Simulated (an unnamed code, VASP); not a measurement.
# SrSe: results and run times by method

The system is a crystal of composition SrSe. A run at the G₀W₀+BSE@LDA level (2 atoms, 4×4×4 k mesh) finished in VASP, with 1 MPI rank on an AMD EPYC 9R45 (Zen 5).

Cell: 2 atoms, space group Fm-3m, edges of 4.436 Å, angles of 60°, 30.87 Å³ per atom. Single points, computed with the unnamed code. Settings: no spin polarisation.

| Method | Basis | k mesh | Gap (eV) | Pressure (GPa) | Wall time | Hardware | Notes |
| --- | --- | --- | --- | --- | --- | --- | --- |
| PBE | PAW, 420 eV | 8×8×8 | 2.23 | 0.4 | 1.6 s | 2 threads, AMD EPYC 7R13 (Zen 3) | also forces, stress, bands on a path and fields on a grid |
| r²SCAN | PAW, 500 eV | 8×8×8 | 2.67 | 0.0 | 2.9 s | 2 threads, AMD EPYC 7R13 (Zen 3) | also forces, stress, bands on a path and fields on a grid |
| HSE06 | PAW, 420 eV | 6×6×6 | 3.10 | −0.1 | 20 s | 1 × NVIDIA H100 + 2 threads, AMD EPYC 7R13 (Zen 3) | also forces, stress and bands on a path |
| PBE0 | PAW, 420 eV | 6×6×6 | 3.77 | −0.1 | 21 s | 1 × NVIDIA H100 + 2 threads, AMD EPYC 7R13 (Zen 3) | also forces, stress, bands on a path and fields on a grid |
| G₀W₀@HSE06 | PAW, 420 eV | 4×4×4 | 3.97 | – | 68 s | 1 × NVIDIA H100 + 2 threads, AMD EPYC 7R13 (Zen 3) | 232 empty bands; screening to 140 eV; contour deformation |
| G₀W₀@LDA | PAW, 420 eV | 4×4×4 | 3.46 | – | 29 s | 1 × NVIDIA H100 + 2 threads, AMD EPYC 7R13 (Zen 3) | 232 empty bands; screening to 140 eV; contour deformation |
| G₀W₀@PBE | PAW, 420 eV | 4×4×4 | 3.63 | – | 8.3 s | 1 × NVIDIA H100 + 2 threads, AMD EPYC 7R13 (Zen 3) | 457 empty bands; screening to 220 eV; contour deformation |

No ratio to PBE is drawn for the higher levels, since the runs differ in hardware or settings. The 3.97 eV of G₀W₀@HSE06 is a quasiparticle gap; its starting point has 3.10 eV.

Another cell: 2 atoms, space group Fm-3m, edges of 4.405 Å, angles of 60°, 30.23 Å³ per atom. Single points, run with VASP 6.6.1. Settings: no spin polarisation.

| Method | Basis | k mesh | Gap (eV) | Lowest direct exciton (eV) | Pressure (GPa) | Hardware | Notes |
| --- | --- | --- | --- | --- | --- | --- | --- |
| PBE | PAW (Se_GW, Sr_sv_GW), 450 eV | 5×5×5 | 2.30 | – | 1.4 | 1 MPI rank, Intel Xeon Platinum 8488C (Sapphire Rapids) |  |
| evGW@PBE | PAW (Se_GW, Sr_sv_GW), 450 eV | 5×5×5 | 4.38 | – | – | 1 MPI rank, Intel Xeon Platinum 8488C (Sapphire Rapids) | 235 bands; screening to 200 eV; 4 iterations; PRECFOCK = Fast |
| evGW₀@PBEsol | PAW (Se_GW, Sr_sv_GW), 500 eV | 4×4×4 | 3.67 | – | – | 1 MPI rank, Intel Xeon 6975P-C (Granite Rapids) | 145 bands; screening to 100 eV; 4 iterations; PRECFOCK = Fast |
| G₀W₀+BSE@LDA | PAW (Se_GW, Sr_sv_GW), 500 eV | 4×4×4 | 3.33 | 3.48 | – | 1 MPI rank, AMD EPYC 9R45 (Zen 5) | 211 bands; screening to 100 eV; BSE over 4 filled and 4 empty bands; PRECFOCK = Fast in GW |

The 4.38 eV of evGW@PBE is a quasiparticle gap; its starting point has 2.30 eV. The exciton of G₀W₀+BSE@LDA is to be compared with that run's direct quasiparticle gap of 3.97 eV.

Another cell: 2 atoms, space group Fm-3m, edges of 4.463 Å, angles of 60°, 31.43 Å³ per atom. Single points, run with VASP 6.6.1. Settings: no spin polarisation. Hardware for each run: 1 MPI rank on an Intel Xeon 6975P-C (Granite Rapids).

| Method | Basis | k mesh | Gap (eV) | Pressure (GPa) | Correlation energy (eV/atom) | Notes |
| --- | --- | --- | --- | --- | --- | --- |
| PBE | PAW (Se, Sr_sv), 500 eV | 7×7×7 | 2.30 | −0.2 | – | also fields on a grid |
| RPA@PBE | PAW (Se_GW, Sr_sv_GW), 400 eV | 3×3×3 | – | – | −11.923 | response to 250 eV, extrapolated; PRECFOCK = Fast |

Starting cell: 2 atoms, space group Fm-3m, edges of 4.452 Å, angles of 60°, 31.19 Å³ per atom. Relaxations of cell and atoms, run with the unnamed code. Settings: a 6×6×6 k mesh; no spin polarisation. Hardware for each run: 2 threads of an AMD EPYC 7R13 (Zen 3).

| Method | Basis | Relaxed volume (Å³/atom) | Gap (eV) | Wall time | Notes |
| --- | --- | --- | --- | --- | --- |
| PBEsol | PAW, 420 eV | 29.76 | 2.04 | 2.1 s | also fields on a grid |
| r²SCAN | PAW, 500 eV | 30.87 | 2.67 | 4.8 s |  |

No ratio is drawn from the two times, since the runs differ in settings.

Each step of the G₀W₀+BSE@LDA run was launched with `mpirun -np 1 vasp_std > vasp.out`.

Each time is the wall time of a single run on a shared host, where other jobs can slow it. Other jobs may have used the GPU too. The unnamed code was a development build of December 2026, and later builds may differ in speed. Gaps are read on the k mesh, which can miss the band edges. The results hold for the settings shown, and need not be converged.
